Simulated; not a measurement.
# C4H7O at 4 levels of theory: results, times and hardware

C4H7O (SMILES C[C](C)C=O) has 12 atoms, and is taken here as neutral and with spin multiplicity 2. A run at the CCSD(T)/def2-SVP level (105 basis functions) needed 62 s, on 2 threads of an Intel Xeon at 2.5 GHz (Skylake/Cascade Lake).

Neighbour distances: C–O 1.23 Å, C–C 1.44 to 1.48 Å, C–H 1.10 to 1.12 Å. Single points, computed with an electronic-structure code. Settings: unrestricted. Each run used 2 threads of an Intel Xeon at 2.5 GHz (Skylake/Cascade Lake).

| Method | Basis | Energy (hartree) | Correlation energy (hartree) | Dipole (D) | Wall time | Notes |
| --- | --- | --- | --- | --- | --- | --- |
| PBE0 | def2-TZVPD (251 functions) | −231.63387 | – | 3.59 | 15 s | also forces |
| MP2 | def2-TZVPP (253 functions) | −231.33537 | −0.86395 | – | 24 s | 5 frozen orbitals |
| CCSD(T) | def2-SVP (105 functions) | −230.99371 | −0.78329 | – | 62 s | 5 frozen orbitals |

No ratio to PBE0/def2-TZVPD is drawn for MP2/def2-TZVPP or CCSD(T)/def2-SVP, since the runs differ in settings.

Another geometry was used too. Neighbour distances: C–O 1.23 Å, C–C 1.42 to 1.48 Å, C–H 1.09 to 1.11 Å. Single point, computed with an electronic-structure code. Settings: def2-SVP (105 functions); unrestricted; no search from other starts. r²SCAN-D4 took 4.5 s on 2 threads of an Intel Xeon at 2.5 GHz (Skylake/Cascade Lake). Result: energy −231.51275 hartree.

The CCSD(T)/def2-SVP run was launched with `dft run input.yaml --threads 2 --pin off --max-ram 4350MiB --events-out events.jsonl --progress --plain --runs-dir runs`.

Each time is the wall time of a single run on a host shared with other jobs, which makes it rough. The times of the program are those of a development build of December 2026. Unless noted, its times include a search for a lower state from other starts. The results hold for the settings shown, and need not be converged.
